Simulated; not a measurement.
# GaSiH3F: results and run times by method

GaSiH3F has 6 atoms, and is taken here as neutral and with spin multiplicity 2. A run at the CCSD(T)/def2-SVP level (79 basis functions) took 15 s, on 1 thread of an Arm Neoverse V1.

Neighbour distances: Ga–Si 2.55 Å, Ga–F 1.78 Å, Si–H 1.49 Å. Single points, run with an electronic-structure code. Settings: def2-SVP (79 functions); unrestricted. Each one ran with 1 thread of an Arm Neoverse V1.

| Method | Energy (hartree) | Correlation energy (hartree) | Wall time | Notes |
| --- | --- | --- | --- | --- |
| PBE | −2315.03954 | – | 2.7 s |  |
| r²SCAN | −2315.50429 | – | 7.5 s |  |
| HF | −2312.96147 | – | 1.4 s |  |
| B3LYP | −2315.65431 | – | 4.5 s |  |
| ωB97M-V | −2315.41734 | – | 18 s |  |
| MP2 | −2313.44110 | −0.47963 | 1.6 s | 15 frozen orbitals |
| CCSD(T) | −2313.47423 | −0.51277 | 15 s | 15 frozen orbitals |

No ratio to PBE is drawn for the higher levels, because of different settings or searches for a lower state. MP2 gives 94 % of the correlation energy of CCSD(T).

The CCSD(T) run was launched with `dft run job.yaml --threads 1 --pin off --max-ram 3480MiB --events-out events.jsonl --progress --plain --runs-dir runs`.

Each time is the wall time of a single run on a shared host, where other jobs can slow it. The times of the program are those of a development build of December 2026. Unless noted, its times include a search for a lower state from other starts. The results hold for the settings shown, and need not be converged.
